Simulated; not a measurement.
# What PBE and r²SCAN cost for HgBr

The system is a crystal of composition HgBr. A run at the r²SCAN level (4 atoms, 6×6×4 k mesh) took 17 s, on 1 thread of an Intel Xeon 6975P-C (Granite Rapids), building on an earlier run. Every run below took under a minute.

Cell: 4 atoms, space group P-3m1, edges of 4.184, 4.184 and 9.680 Å, angles of 90°, 90° and 120°, 36.69 Å³ per atom. Single points, run with an electronic-structure code. Settings: no spin polarisation. Each one ran with 1 thread of an Intel Xeon 6975P-C (Granite Rapids).

| Method | Basis | k mesh | Gap (eV) | Pressure (GPa) | Wall time | Notes |
| --- | --- | --- | --- | --- | --- | --- |
| PBE | PAW, 420 eV | 6×6×2 | 1.21 | 0.0 | 1.8 s | also forces and stress |
| r²SCAN | PAW, 500 eV | 6×6×4 | 1.53 | – | 17 s | started from an earlier run; also bands on a path |

No ratio is drawn from the two times, since the runs differ in settings.

The r²SCAN run was launched with `dft run input.yaml --threads 1 --pin off --max-ram 3072MiB --backend cpu --events-out ev --progress --plain --runs-dir out`.

Times are wall-clock times, each measured once on a host shared with other jobs, which makes it rough. The times of the program are those of a development build of December 2026. Gaps are read on the k mesh, which can miss the band edges. The results hold for the settings shown, and need not be converged.
